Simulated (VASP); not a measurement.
# The cost of calculations on CsAs

The system is a crystal of composition CsAs. A run at the r²SCAN level (2 atoms, 9×9×9 k mesh) finished in 1.9 min in VASP, with 1 MPI rank on an AMD EPYC (Zen 5).

Starting cell: 2 atoms, space group Fm-3m, edges of 5.189 Å, angles of 60°, 49.39 Å³ per atom. Relaxation of cell and atoms, run with VASP 6.6.1. Settings: plane waves to 600 eV with PAW (As, Cs_sv); a 14×14×14 k mesh; no spin polarisation. PBE took 2.3 min with 1 MPI rank on an Intel Xeon 6975P-C (Granite Rapids). Result: relaxed volume 49.73 Å³/atom, no gap.

Another cell: 2 atoms, space group Fm-3m, edges of 4.740 Å, angles of 60°, 37.65 Å³ per atom. Single point, run with VASP 6.6.1. Settings: plane waves to 550 eV with PAW (As, Cs_sv); a 9×9×9 k mesh; no spin polarisation. r²SCAN took 1.9 min with 1 MPI rank on an AMD EPYC (Zen 5). Result: no gap, pressure 3.6 GPa.

The time of r²SCAN includes a first step with PBE, which took 21 s.

Each step of the r²SCAN run was launched with `mpirun -np 1 vasp_std > vasp.out`.

Each time is the wall time of a single run on a shared host, where other jobs can slow it. The results hold for the settings shown, and need not be converged.
